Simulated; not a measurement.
# What PBE and CCSD(T) cost for C3H4F4O

C3H4F4O (SMILES FCC(F)OC(F)F) has 12 atoms, and is taken here as neutral and with spin multiplicity 1. A run at the CCSD(T)/def2-TZVPP level (304 basis functions) needed 9.0 s, on one NVIDIA H100 GPU and 2 threads of an AMD EPYC 7R13 (Zen 3).

Neighbour distances: C–F 1.33 to 1.37 Å, C–O 1.37 to 1.39 Å, C–C 1.51 Å, C–H 1.09 to 1.10 Å. Single points, computed with an electronic-structure code. Each one ran with one NVIDIA H100 GPU and 2 threads of an AMD EPYC 7R13 (Zen 3).

| Method | Basis | Energy (hartree) | Correlation energy (hartree) | HOMO–LUMO gap (eV) | Dipole (D) | Wall time | Notes |
| --- | --- | --- | --- | --- | --- | --- | --- |
| PBE-D4 | def2-TZVPP (304 functions) | −590.98140 | – | 8.56 | 0.21 | 2.4 s | also forces |
| r²SCAN-D4 | def2-TZVPP (304 functions) | −591.31309 | – | 9.48 | 0.22 | 2.4 s | also forces |
| B3LYP-D4 | def2-TZVPP (304 functions) | −591.58883 | – | 10.77 | 0.22 | 2.7 s | also forces |
| PBE0-D4 | def2-TZVPP (304 functions) | −590.98844 | – | 11.35 | – | 2.3 s |  |
| ωB97X-V | def2-TZVPP (304 functions) | −591.38916 | – | 15.84 | – | 2.4 s |  |
| B2PLYP | def2-TZVPP (304 functions) | −591.21503 | – | – | – | 2.6 s | 8 frozen orbitals |
| MP2 | def2-QZVPP (576 functions) | −590.69557 | −1.86206 | – | – | 4.6 s | 8 frozen orbitals |
| CCSD(T) | def2-TZVPP (304 functions) | −590.60347 | −1.79559 | – | – | 9.0 s | 8 frozen orbitals |

No ratio to PBE-D4/def2-TZVPP is drawn for the higher levels, because of different settings or a GPU on a shared host.

Another geometry was used too. Neighbour distances: C–F 1.33 to 1.38 Å, C–O 1.37 to 1.38 Å, C–C 1.51 Å, C–H 1.09 Å. Single points, computed with an electronic-structure code. Settings: def2-TZVPP (304 functions). Each run used 4 threads of an Arm Neoverse V1.

| Method | Energy (hartree) | Correlation energy (hartree) | HOMO–LUMO gap (eV) | Wall time | Notes |
| --- | --- | --- | --- | --- | --- |
| BLYP-D4 | −591.49876 | – | 8.14 | 3.4 s |  |
| RPA@PBE | −591.32158 | −2.61531 | – | 12 s | 8 frozen orbitals |

On like hardware and at like settings, RPA@PBE took about 3.5 times as long as BLYP-D4.

The CCSD(T)/def2-TZVPP run was launched with `dft run in.yaml --threads 2 --pin off --events-out ev --progress --plain --max-ram 22528MiB --backend cuda --devices 0, --max-vram 18GiB`.

Times are wall-clock times, each measured once on a shared host, where other jobs can slow it. Other jobs may have used the GPU too. The times of the program are those of a development build of December 2026. Unless noted, its times include a search for a lower state from other starts. Results belong to these settings; their convergence is not shown here.
